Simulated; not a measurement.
Cu4H3 at 3 levels of theory: results, times and hardware

Cu4H3 has 7 atoms, and is taken here with a charge of −1 and with spin multiplicity 3, which need not be its ground state. A run at the PBE0-D4/def2-TZVPD level (219 basis functions) finished in 19 s, on 4 threads of an Intel Xeon 6975P-C (Granite Rapids). Every run below took under a minute.

Neighbour distances: Cu–Cu 2.34 to 2.91 Å, Cu–H 1.62 to 1.69 Å. Single points, computed with an electronic-structure code. Settings: def2-TZVPD (219 functions); unrestricted; no search from other starts. Hardware for each run: 4 threads of an Intel Xeon 6975P-C (Granite Rapids).

Method     Energy (hartree)  Wall time  Notes
PBE-D4     −6563.03259       4.3 s      started from an earlier run
r²SCAN-D4  −6563.94631       11 s       started from an earlier run
PBE0-D4    −6562.98891       19 s

No ratio to PBE-D4 is drawn for r²SCAN-D4 or PBE0-D4, because of different settings or a start from an earlier run. The highest filled level lies above zero in at least one run, where the extra charge is then held only by the finite basis.

The PBE0-D4 run was launched with:
    dft run in.yaml --threads 4 --pin off --events-out ev --progress --plain --max-ram 4787MiB

Each time is the wall time of a single run on a shared host, where other jobs can slow it. The program was a development build of December 2026, and later builds may differ in speed. Results belong to these settings; their convergence is not shown here.
